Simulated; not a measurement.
# What PBEsol and HSE06 cost for Ta8O21

The system is a supercell of composition Ta8O21 with a charge of −2 per cell. A run at the HSE06 level (29 atoms, 1×1×1 shifted k mesh) finished in 24 s, on 8 threads of an Intel Xeon 6975P-C (Granite Rapids), building on an earlier run.

Cell: 29 atoms, edges of 12.505, 6.727 and 13.272 Å, angles of 68.6°, 30.1° and 81.3°, 16.82 Å³ per atom. Single points with forces, computed with an electronic-structure code. Settings: a 1×1×1 shifted k mesh; no spin polarisation.
- PBEsol (plane waves to 550 eV with PAW (an earlier set)): 5.7 s on one NVIDIA H100 GPU and 2 threads of an AMD EPYC 7R13 (Zen 3); gap 2.82 eV, largest force 0.015 eV/Å
- r²SCAN (plane waves to 500 eV with PAW (an earlier set)): 11 s on one NVIDIA H100 GPU and 2 threads of an AMD EPYC 7R13 (Zen 3); gap 3.25 eV, largest force 0.130 eV/Å
- HSE06 (plane waves to 420 eV with PAW (an earlier set); started from an earlier run; also populations and analysis of states): 24 s on 8 threads of an Intel Xeon 6975P-C (Granite Rapids); gap 4.30 eV, largest force 0.368 eV/Å
- HSE06 (plane waves to 420 eV with PAW (an earlier set); started from an earlier run; also populations and analysis of states): 13 s on one NVIDIA H100 GPU and 2 threads of an AMD EPYC 7R13 (Zen 3); gap 4.30 eV, largest force 0.368 eV/Å

No ratio to PBEsol is drawn for r²SCAN, HSE06 (CPU) or HSE06 (GPU), since the runs differ in hardware or settings.

The HSE06 (CPU) run was launched with `dft run input.yaml --threads 8 --pin off --max-ram 19783MiB --backend cpu --events-out ev --progress --plain --runs-dir out`.

Times are wall-clock times, each measured once on a host shared with other jobs, which makes it rough. Other jobs may have used the GPU too. The times of the program are those of a development build of December 2026. Gaps lie between the cell's highest filled and lowest empty level on the k mesh. The 1×1×1 mesh is coarse, and a denser one would cost more. Results belong to these settings; their convergence is not shown here.
